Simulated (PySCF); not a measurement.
# How long does PBE0 take for C5H8BrNO?

C5H8BrNO (SMILES CCNC(=O)C=CBr) has 16 atoms, and is taken here as neutral and with spin multiplicity 1. An NMR calculation at the PBE0/pcSseg-1 level (200 basis functions) finished in 36 s in PySCF, on 1 thread of an Arm Neoverse V1.

Neighbour distances include: C–Br 1.87 Å, C–O 1.21 Å, C–N 1.36 to 1.44 Å, C–C 1.33 to 1.52 Å. NMR calculations with field gradients, computed with PySCF 2.14.0 (with in-house routines). Settings: density fitting. Each one ran with 1 thread of an Arm Neoverse V1.
- B97-2 (6-31G, 106 functions; continuum solvent, benzene): 17 s; mean C shielding 109.1 ppm, mean H shielding 29.51 ppm, HOMO–LUMO gap 5.59 eV
- PBE0 (pcSseg-1, 200 functions): 36 s; mean C shielding 87.4 ppm, mean H shielding 28.16 ppm, HOMO–LUMO gap 5.76 eV
- WP04 (pcSseg-0, 104 functions; also a triplet excitation): 14 s; mean C shielding 80.0 ppm, mean H shielding 30.07 ppm, HOMO–LUMO gap 4.71 eV

No ratio to B97-2/6-31G is drawn for PBE0/pcSseg-1 or WP04/pcSseg-0, since the runs differ in settings.

Each time is the wall time of a single run on a shared host, where other jobs can slow it. The results hold for the settings shown, and need not be converged.
